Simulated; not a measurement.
# The cost of calculations on C6H7NO2

C6H7NO2 (SMILES CC(O)=CC(=O)CC#N) has 16 atoms, and is taken here as neutral and with spin multiplicity 1. A run at the CCSD(T)/def2-SVP level (161 basis functions) finished in 3.2 min, on 2 threads of an Arm Neoverse V1.

Neighbour distances include: C–O 1.25 to 1.31 Å, C–N 1.16 Å, C–C 1.39 to 1.53 Å, O–H 1.03 Å. Single points, computed with an electronic-structure code. Hardware for each run: 2 threads of an Arm Neoverse V1.

| Method | Basis | Energy (hartree) | Correlation energy (hartree) | Wall time | Notes |
| --- | --- | --- | --- | --- | --- |
| MP2 | def2-TZVPP (377 functions) | −437.23674 | −1.61963 | 32 s | 9 frozen orbitals |
| CCSD(T) | def2-SVP (161 functions) | −436.53009 | −1.41635 | 3.2 min | 9 frozen orbitals |

No ratio is drawn from the two times, since the runs differ in settings.

Another geometry was used too. Neighbour distances include: C–O 1.21 to 1.34 Å, C–N 1.14 Å, C–C 1.35 to 1.54 Å, O–H 0.97 Å. Single point, computed with an electronic-structure code. Settings: def2-SVP (161 functions); no search from other starts. r²SCAN-D4 took 5.4 s on 2 threads of an Arm Neoverse V1. Result: energy −437.45456 hartree, HOMO–LUMO gap 3.95 eV.

The CCSD(T)/def2-SVP run was launched with `dft run input.yaml --threads 2 --pin off --max-ram 5220MiB --events-out events.jsonl --progress --plain --runs-dir runs`.

Each time is the wall time of a single run on a shared host, where other jobs can slow it. The times of the program are those of a development build of December 2026. Unless noted, its times include a search for a lower state from other starts. The results hold for the settings shown, and need not be converged.
